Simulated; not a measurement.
SrSnTe2: results and run times by method

The system is a crystal of composition SrSnTe2. A run at the G₀W₀@PBE level (4 atoms, 4×4×2 k mesh) needed 9.4 min, on 2 threads of an Arm Neoverse N1. Every run below took under ten minutes.

Cell: 4 atoms, space group P4/mmm, edges of 4.629, 4.629 and 6.591 Å, angles of 90°, 35.31 Å³ per atom. Single points, computed with an electronic-structure code. Settings: no spin polarisation.

Method    Basis        k mesh  Gap (eV)  Pressure (GPa)  Wall time  Hardware                    Notes
PBE       PAW, 420 eV  6×6×4   0.51      0.4             17 s       2 threads, Arm Neoverse N1  also forces, stress and bands on a path
r²SCAN    PAW, 500 eV  6×6×4   0.63      0.0             29 s       2 threads, Arm Neoverse N1  also forces, stress, bands on a path and fields on a grid
HSE06     PAW, 420 eV  4×4×2   0.79      0.4             22 s       4 threads, Arm Neoverse V2  also forces and stress
PBE0      PAW, 420 eV  4×4×4   1.36      −0.2            4.7 min    2 threads, Arm Neoverse N1  also forces, stress and bands on a path
G₀W₀@PBE  PAW, 420 eV  4×4×2   0.70      –               9.4 min    2 threads, Arm Neoverse N1  421 empty bands; screening to 120 eV; contour deformation

No ratio to PBE is drawn for the higher levels, since the runs differ in hardware or settings. The 0.70 eV of G₀W₀@PBE is a quasiparticle gap; its starting point has 0.48 eV.

Starting cell: 4 atoms, space group P4/mmm, edges of 4.645, 4.645 and 6.616 Å, angles of 90°, 35.68 Å³ per atom. Relaxation of cell and atoms, run with an electronic-structure code. Settings: plane waves to 500 eV with PAW; a 6×6×4 k mesh; no spin polarisation. r²SCAN took 70 s on 2 threads of an Arm Neoverse N1. Result: relaxed volume 35.31 Å³/atom, gap 0.63 eV.

The G₀W₀@PBE run was launched with:
    dft run input.yaml --threads 2 --pin off --max-ram 2211MiB --backend cpu --events-out ev --progress --plain --runs-dir out

Times are wall-clock times, each measured once on a shared host, where other jobs can slow it. The program was a development build of December 2026, and later builds may differ in speed. Gaps are read on the k mesh, which can miss the band edges. Results belong to these settings; their convergence is not shown here.
